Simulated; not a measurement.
# Zn12H2O: results and run times by method

The system is a slab of composition Zn12H2O. A run at the r²SCAN level (15 atoms, 5×6×1 k mesh) needed 4.3 min, on 4 threads of an Arm Neoverse V2. Every run below took under five minutes.

Cell: 15 atoms, edges of 5.330, 4.947 and 23.925 Å, angles of 90°. Single points with forces, computed with an electronic-structure code. Settings: a 5×6×1 k mesh; no spin polarisation.
- PBE (plane waves to 420 eV with PAW): 31 s on 4 threads of an Arm Neoverse V1; no gap, largest force 0.641 eV/Å
- r²SCAN (plane waves to 500 eV with PAW; also DOS and fields on a grid): 4.3 min on 4 threads of an Arm Neoverse V2; no gap, largest force 1.109 eV/Å

No ratio is drawn from the two times, since the runs differ in hardware and settings. The forces show that the atoms are well away from equilibrium.

The r²SCAN run was launched with `dft run input.yaml --threads 4 --pin off --max-ram 11264MiB --backend cpu --events-out ev --progress --plain --runs-dir out`.

Each time is the wall time of a single run on a host shared with other jobs, which makes it rough. The program was a development build of December 2026, and later builds may differ in speed. Results belong to these settings; their convergence is not shown here.
